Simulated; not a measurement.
CH4Cl2Si: results and run times by method

CH4Cl2Si has 8 atoms, and is taken here as neutral and with spin multiplicity 1. A run at the CCSD(T)/def2-TZVPP level (213 basis functions) finished in 33 s, on 4 threads of an Intel Xeon Platinum 8375C (Ice Lake).

Neighbour distances include: Si–Cl 2.02 Å, Si–C 1.69 Å, Cl–H 1.31 Å, Si–H 1.47 Å. No bond of normal length joins CH3ClSi and HCl, which come within 2.11 Å. The geometry need not be a minimum. Single points, computed with an electronic-structure code. Each run used 4 threads of an Intel Xeon Platinum 8375C (Ice Lake).

Method     Basis                       Energy (hartree)  Correlation energy (hartree)  HOMO–LUMO gap (eV)  Wall time  Notes
BLYP-D4    def2-TZVPP (213 functions)  −1250.44369       –                             –                   1.7 s
PBE-D4     def2-TZVPP (213 functions)  −1249.88300       –                             –                   1.7 s
B97M-V     def2-TZVPP (213 functions)  −1250.14762       –                             –                   4.9 s
r²SCAN-D4  def2-TZVPP (213 functions)  −1250.34755       –                             –                   2.7 s
HF         STO-3G (36 functions)       −1234.42415       –                             –                   0.15 s
B3LYP-D4   def2-TZVPP (213 functions)  −1250.52499       –                             –                   2.5 s
PBE0-D4    def2-TZVPP (213 functions)  −1249.98730       –                             5.50                3.2 s
ωB97M-V    def2-TZVPP (213 functions)  −1250.36365       –                             –                   6.0 s
B2PLYP     def2-TZVPP (213 functions)  −1250.03881       –                             –                   3.6 s      16 frozen orbitals
MP2        def2-QZVPP (387 functions)  −1248.95408       −0.74544                      –                   13 s       16 frozen orbitals
RPA@PBE    def2-TZVPP (213 functions)  −1249.28463       −1.16157                      –                   3.1 s      16 frozen orbitals
CCSD(T)    def2-TZVPP (213 functions)  −1248.94542       −0.77331                      –                   33 s       16 frozen orbitals

On like hardware and at like settings, B2PLYP/def2-TZVPP took about 2.1 times as long as PBE-D4/def2-TZVPP, RPA@PBE/def2-TZVPP about 1.8 times and CCSD(T)/def2-TZVPP about 19 times. No ratio to PBE-D4/def2-TZVPP is drawn for MP2/def2-QZVPP, since the runs differ in settings.

The CCSD(T)/def2-TZVPP run was launched with:
    dft run in.yaml --threads 4 --pin off --events-out ev --progress --plain --max-ram 9574MiB

Times are wall-clock times, each measured once on a shared host, where other jobs can slow it. The times of the program are those of a development build of December 2026. Unless noted, its times include a search for a lower state from other starts. Results belong to these settings; their convergence is not shown here.
